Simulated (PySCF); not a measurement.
# How long does PBE0 take for C5H10OSSi?

C5H10OSSi (SMILES O=C1CSC(C[SiH3])C1) has 18 atoms, and is taken here as neutral and with spin multiplicity 1. An NMR calculation at the PBE0/pcSseg-1 level (200 basis functions) needed 31 s in PySCF, on 1 thread of an Arm Neoverse V2. Every run below took under a minute.

Neighbour distances include: C–S 1.81 to 1.85 Å, Si–C 1.91 Å, C–O 1.20 Å, C–C 1.51 to 1.52 Å. NMR calculations, run with PySCF 2.14.0 (with in-house routines). Settings: density fitting. Hardware for each run: 1 thread of an Arm Neoverse V2.
- LDA (6-31G*, 140 functions): 22 s; mean C shielding 121.0 ppm, mean H shielding 28.78 ppm, HOMO–LUMO gap 3.36 eV
- revPBE (def2-SVP, 170 functions; also field gradients and a triplet excitation): 34 s; mean C shielding 120.2 ppm, mean H shielding 29.03 ppm, HOMO–LUMO gap 3.40 eV
- PBE0 (pcSseg-1, 200 functions; also field gradients): 31 s; mean C shielding 111.3 ppm, mean H shielding 28.84 ppm, HOMO–LUMO gap 5.80 eV

No ratio to LDA/6-31G* is drawn for PBE0/pcSseg-1, since the runs differ in settings.

Each time is the wall time of a single run on a host shared with other jobs, which makes it rough. Results belong to these settings; their convergence is not shown here.
